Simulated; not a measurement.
# Timings for CH5AlCaO: HF and r²SCAN

CH5AlCaO (SMILES [CH3][Al]([OH])[CaH]) has 9 atoms, and is taken here as neutral and with spin multiplicity 1. A run at the r²SCAN-D4/def2-SVP level (95 basis functions) finished in 1.9 s, on 2 threads of an Arm Neoverse V2.

Neighbour distances include: Ca–Al 2.72 Å, Al–O 1.68 Å, Al–C 2.03 Å, Ca–H 1.83 Å. Single points, run with an electronic-structure code. Each run used 2 threads of an Arm Neoverse V2.
- r²SCAN-D4 (def2-SVP, 95 functions; no search from other starts): 1.9 s; energy −1035.96588 hartree
- HF (STO-3G, 37 functions): 0.12 s; energy −1023.08445 hartree

No ratio is drawn from the two times, since the runs differ in settings.

The r²SCAN-D4/def2-SVP run was launched with `dft run input.yaml --threads 2 --pin off --max-ram 4350MiB --events-out events.jsonl --progress --plain --runs-dir runs`.

Each time is the wall time of a single run on a host shared with other jobs, which makes it rough. The times of the program are those of a development build of December 2026. Unless noted, its times include a search for a lower state from other starts. The results hold for the settings shown, and need not be converged.
